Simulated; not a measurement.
# How long does CCSD(T) take for C4H9GeN?

C4H9GeN (SMILES [CH3][GeH2][CH2]CC#N) has 15 atoms, and is taken here as neutral and with spin multiplicity 1. A run at the CCSD(T)/def2-SVP level (147 basis functions) took 33 s, on 4 threads of an Arm Neoverse V1. Every run below took under a minute.

Neighbour distances include: Ge–C 1.97 to 1.99 Å, C–N 1.16 Å, C–C 1.47 to 1.54 Å, Ge–H 1.55 Å. Single points, run with an electronic-structure code. Each one ran with 4 threads of an Arm Neoverse V1.

| Method | Basis | Energy (hartree) | Correlation energy (hartree) | Wall time | Notes |
| --- | --- | --- | --- | --- | --- |
| MP2 | def2-TZVPP (329 functions) | −2287.72970 | −1.12684 | 8.7 s | 14 frozen orbitals |
| CCSD(T) | def2-SVP (147 functions) | −2287.13035 | −1.02902 | 33 s | 14 frozen orbitals |

No cost ratio is given, since the runs differ in settings.

Another geometry was used too. Neighbour distances include: Ge–C 1.96 to 1.99 Å, C–N 1.14 Å, C–C 1.44 to 1.53 Å, Ge–H 1.51 Å. Single point, computed with an electronic-structure code. Settings: def2-SVP (147 functions); no search from other starts. r²SCAN-D4 took 2.0 s on 4 threads of an Arm Neoverse V1. Result: energy −2289.02488 hartree.

The CCSD(T)/def2-SVP run was launched with `dft run input.yaml --threads 4 --pin off --max-ram 7830MiB --events-out events.jsonl --progress --plain --runs-dir runs`.

Each time is the wall time of a single run on a host shared with other jobs, which makes it rough. The times of the program are those of a development build of December 2026. Unless noted, its times include a search for a lower state from other starts. The results hold for the settings shown, and need not be converged.
